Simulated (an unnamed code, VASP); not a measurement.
# Timings for H16: r²SCAN

The system is a disordered cell of composition H16. A relaxation of the atoms at the r²SCAN-D3(BJ) level (16 atoms, 1×1×1 k mesh) finished in 17 s in the unnamed code, on 1 thread of an Intel Xeon 6975P-C (Granite Rapids).

Starting cell: 16 atoms, edges of 6.415 Å, angles of 90°, 16.50 Å³ per atom. Relaxation of the atoms, run with the unnamed code. Settings: plane waves to 500 eV with PAW; a 1×1×1 k mesh; no spin polarisation. r²SCAN-D3(BJ) took 17 s on 1 thread of an Intel Xeon 6975P-C (Granite Rapids). Result: gap 10.29 eV.

Another structure of this composition: 16 atoms, edges of 6.000 Å, angles of 90°, 13.50 Å³ per atom. Single point with forces, stress and fields on a grid, computed with VASP 6.6.1. Settings: plane waves to 520 eV with PAW (H); a 1×1×1 k mesh; no spin polarisation; LDA with 1 MPI rank on an Intel Xeon 6975P-C (Granite Rapids). Result: pressure −0.2 GPa, largest force 0.162 eV/Å.

A busy host probably lengthened the run of LDA.

The r²SCAN-D3(BJ) run was launched with `dft run input.yaml --threads 1 --pin off --max-ram 3072MiB --backend cpu --events-out ev --progress --plain --runs-dir out`.

Each time is the wall time of a single run on a host shared with other jobs, which makes it rough. The times of the unnamed code are those of a development build of December 2026. Gaps lie between the cell's highest filled and lowest empty level on the k mesh. The 1×1×1 mesh is coarse, and a denser one would cost more. Results belong to these settings; their convergence is not shown here.
